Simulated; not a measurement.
# Timings for YbRh2: PBE and r²SCAN

The system is a crystal of composition YbRh2. A run at the r²SCAN level (6 atoms, 6×6×8 k mesh) finished in 5.6 min, on 1 thread of an Intel Xeon at 2.7 GHz. Every run below took under ten minutes.

Cell: 6 atoms, space group P4/mbm, edges of 5.115, 5.115 and 4.502 Å, angles of 90°, 19.63 Å³ per atom. Single points with forces, stress and populations, computed with an electronic-structure code. Settings: a 6×6×8 k mesh; spin-polarised. Each run used 1 thread of an Intel Xeon at 2.7 GHz.

| Method | Basis | Gap (eV) | Pressure (GPa) | Largest force (eV/Å) | Net moment (μB) | Wall time | Notes |
| --- | --- | --- | --- | --- | --- | --- | --- |
| PBE | PAW, 420 eV | none | 0.0 | 0.002 | 1.14 | 4.2 min | also bands on a path, DOS, Bader charges and fields on a grid |
| r²SCAN | PAW, 500 eV | none | −3.3 | 0.009 | 1.92 | 5.6 min |  |

No cost ratio is given, since the runs differ in settings.

The r²SCAN run was launched with `dft run input.yaml --threads 1 --pin off --max-ram 2560MiB --backend cpu --events-out ev --progress --plain --runs-dir out`.

Times are wall-clock times, each measured once on a shared host, where other jobs can slow it. The program was a development build of December 2026, and later builds may differ in speed. With spin, its times can include a search for a lower state. Some runs may not have reached the lowest state. Results belong to these settings; their convergence is not shown here.
